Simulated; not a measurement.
How long does B2PLYP take for C2H8F2In2?

C2H8F2In2 has 14 atoms, and is taken here as neutral and with spin multiplicity 3, which need not be its ground state. A run at the B2PLYP/def2-SVPD level (214 basis functions) took 42 s, on 4 threads of an Arm Neoverse V2. Every run below took under five minutes.

Neighbour distances include: In–In 3.38 Å, In–F 2.15 Å, In–C 2.12 Å, In–H 1.70 Å. Single points, computed with an electronic-structure code. Settings: unrestricted; core potential. Each one ran with 4 threads of an Arm Neoverse V2.

Method  Basis                       Energy (hartree)  Wall time  Notes
r²SCAN  def2-mTZVP (172 functions)  −660.98972        1.7 min
B2PLYP  def2-SVPD (214 functions)   −659.87665        42 s       12 frozen orbitals

No ratio is drawn from the two times, since the runs differ in settings.

The B2PLYP/def2-SVPD run was launched with:
    dft run in.yaml --threads 4 --pin off --events-out ev --progress --plain --max-ram 11315MiB

Each time is the wall time of a single run on a shared host, where other jobs can slow it. The times of the program are those of a development build of December 2026. Unless noted, its times include a search for a lower state from other starts. Results belong to these settings; their convergence is not shown here.
